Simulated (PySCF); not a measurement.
# C2H10AsBO at 2 levels of theory: results, times and hardware

C2H10AsBO has 15 atoms, and is taken here as neutral and with spin multiplicity 1. A TDDFT calculation at the PBE0/def2-SVPD level (201 basis functions) needed 34 s in PySCF, on 1 thread of an Arm Neoverse V1. Every run below took under a minute.

Neighbour distances include: C–As 1.97 Å, B–O 1.33 Å, C–C 1.52 Å, As–H 1.50 to 1.51 Å. No bond of normal length joins C2H7As and BH3O, which come within 2.77 Å. TDDFT calculations with polarisability, computed with PySCF 2.14.0 (with in-house routines). Settings: density fitting. Hardware for each run: 1 thread of an Arm Neoverse V1.

| Method | Basis | Lowest singlet excitation (eV) | HOMO–LUMO gap (eV) | Wall time | Notes |
| --- | --- | --- | --- | --- | --- |
| PBE0 | def2-SVPD (201 functions) | 5.47 | 6.35 | 34 s | 6 singlets and 2 triplets; also fields on a grid |
| WP04 | 6-311G** (176 functions) | 5.38 | 5.80 | 25 s | 3 singlets |

No cost ratio is given, since the runs differ in settings.

Times are wall-clock times, each measured once on a host shared with other jobs, which makes it rough. The results hold for the settings shown, and need not be converged.
